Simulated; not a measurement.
# Ir3Rh2: results and run times by method

The system is a crystal of composition Ir3Rh2. A run at the r²SCAN level (10 atoms, 18×18×2 k mesh) took 6.0 min, on 4 threads of an Intel Xeon at 2.5 GHz (Skylake/Cascade Lake).

Cell: 10 atoms, space group P-6m2, edges of 2.739, 2.739 and 22.100 Å, angles of 90°, 90° and 120°, 14.36 Å³ per atom. Single points with forces, stress, bands on a path, DOS, Bader charges, populations and fields on a grid, run with an electronic-structure code. Settings: an 18×18×2 k mesh; no spin polarisation. Each one ran with 4 threads of an Intel Xeon at 2.5 GHz (Skylake/Cascade Lake).
- PBE (plane waves to 420 eV with PAW): 3.8 min; no gap, pressure 0.0 GPa, largest force 0.001 eV/Å
- r²SCAN (plane waves to 500 eV with PAW): 6.0 min; no gap, pressure −6.9 GPa, largest force 0.057 eV/Å

No ratio is drawn from the two times, since the runs differ in settings.

The r²SCAN run was launched with `dft run input.yaml --threads 4 --pin off --max-ram 8192MiB --backend cpu --events-out ev --progress --plain --runs-dir out`.

Times are wall-clock times, each measured once on a host shared with other jobs, which makes it rough. The times of the program are those of a development build of December 2026. Results belong to these settings; their convergence is not shown here.
